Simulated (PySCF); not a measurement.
# C2H11NSi2 at 2 levels of theory: results, times and hardware

C2H11NSi2 (SMILES NCC([SiH3])[SiH3]) has 16 atoms, and is taken here as neutral and with spin multiplicity 1. An NMR calculation at the PBE0/pcSseg-1 level (154 basis functions) needed 19 s in PySCF, on 1 thread of an Arm Neoverse V2. Every run below took under five minutes.

Neighbour distances include: Si–C 1.89 Å, C–N 1.45 Å, C–C 1.54 Å, Si–H 1.49 to 1.50 Å. NMR calculations, computed with PySCF 2.14.0 (with in-house routines). Settings: density fitting. Hardware for each run: 1 thread of an Arm Neoverse V2.

| Method | Basis | Mean C shielding (ppm) | Mean H shielding (ppm) | HOMO–LUMO gap (eV) | Wall time | Notes |
| --- | --- | --- | --- | --- | --- | --- |
| CAM-B3LYP | pcSseg-2 (348 functions) | 155.2 | 28.47 | 9.56 | 2.2 min |  |
| PBE0 | pcSseg-1 (154 functions) | 159.2 | 28.48 | 7.50 | 19 s | also field gradients and fields on a grid |

No ratio is drawn from the two times, since the runs differ in settings.

Each time is the wall time of a single run on a shared host, where other jobs can slow it. Results belong to these settings; their convergence is not shown here.
